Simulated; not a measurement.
# AgN3H9 at 3 levels of theory: results, times and hardware

AgN3H9 has 13 atoms, and is taken here with a charge of +1 and with spin multiplicity 3, which need not be its ground state. A run at the PBE0-D4/def2-TZVP level (187 basis functions) finished in 13 s, on 4 threads of an Arm Neoverse V1. Every run below took under a minute.

Neighbour distances: Ag–N 2.29 to 2.30 Å, N–H 1.02 Å. Single points, computed with an electronic-structure code. Settings: def2-TZVP (187 functions); unrestricted; no search from other starts; core potential. Each run used 4 threads of an Arm Neoverse V1.

| Method | Energy (hartree) | Wall time | Notes |
| --- | --- | --- | --- |
| PBE-D4 | −316.23555 | 4.5 s | started from an earlier run |
| r²SCAN-D4 | −316.37514 | 14 s | started from an earlier run |
| PBE0-D4 | −316.21381 | 13 s |  |

No ratio to PBE-D4 is drawn for r²SCAN-D4 or PBE0-D4, because of different settings or a start from an earlier run.

The PBE0-D4 run was launched with `dft run in.yaml --threads 4 --pin off --events-out ev --progress --plain --max-ram 3916MiB`.

Each time is the wall time of a single run on a shared host, where other jobs can slow it. The program was a development build of December 2026, and later builds may differ in speed. The results hold for the settings shown, and need not be converged.
